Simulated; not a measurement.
C7H17AlO at 3 levels of theory: results, times and hardware

C7H17AlO has 26 atoms, and is taken here with a charge of +1 and with spin multiplicity 2. A run at the PBE0-D4/def2-TZVP level (387 basis functions) needed 5.5 s, on one NVIDIA H100 GPU and 2 threads of an AMD EPYC 7R13 (Zen 3).

Neighbour distances include: Al–O 1.72 Å, Al–C 1.97 to 1.98 Å, C–O 1.41 Å, C–C 1.53 to 1.54 Å. Single points, run with an electronic-structure code. Settings: def2-TZVP (387 functions); unrestricted; no search from other starts. Each run used one NVIDIA H100 GPU and 2 threads of an AMD EPYC 7R13 (Zen 3).

Method   Energy (hartree)  Wall time  Notes
PBE-D4   −593.93349        3.2 s      started from an earlier run
B97M-V   −594.44461        6.0 s      started from an earlier run
PBE0-D4  −593.98995        5.5 s

No ratio to PBE-D4 is drawn for B97M-V or PBE0-D4, because of different settings or a start from an earlier run.

The PBE0-D4 run was launched with:
    dft run in.yaml --threads 2 --pin off --events-out ev --progress --plain --max-ram 22528MiB --backend cuda --devices 0, --max-vram 18GiB

Times are wall-clock times, each measured once on a shared host, where other jobs can slow it. Other jobs may have used the GPU too. The program was a development build of December 2026, and later builds may differ in speed. Results belong to these settings; their convergence is not shown here.
